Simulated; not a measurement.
The cost of calculations on CH2BrInSi

CH2BrInSi has 6 atoms, and is taken here as neutral and with spin multiplicity 1. A run at the r²SCAN-D4/def2-SVP level (100 basis functions) finished in 5.7 s, on 1 thread of an AMD EPYC 7R43 (Zen 3). Every run below took under ten seconds.

Neighbour distances include: In–C 2.30 Å, Si–Br 2.29 Å, Si–C 1.75 Å, Si–H 1.46 Å. Single points, computed with an electronic-structure code. Hardware for each run: 1 thread of an AMD EPYC 7R43 (Zen 3).

Method     Basis                     Energy (hartree)  Wall time  Notes
r²SCAN-D4  def2-SVP (100 functions)  −3092.66477       5.7 s      no search from other starts; core potential
HF         STO-3G (61 functions)     −8551.61217       2.6 s

No cost ratio is given, since the runs differ in settings.

The r²SCAN-D4/def2-SVP run was launched with:
    dft run input.yaml --threads 1 --pin off --max-ram 2610MiB --events-out events.jsonl --progress --plain --runs-dir runs

Each time is the wall time of a single run on a shared host, where other jobs can slow it. The program was a development build of December 2026, and later builds may differ in speed. Unless noted, its times include a search for a lower state from other starts. The results hold for the settings shown, and need not be converged.
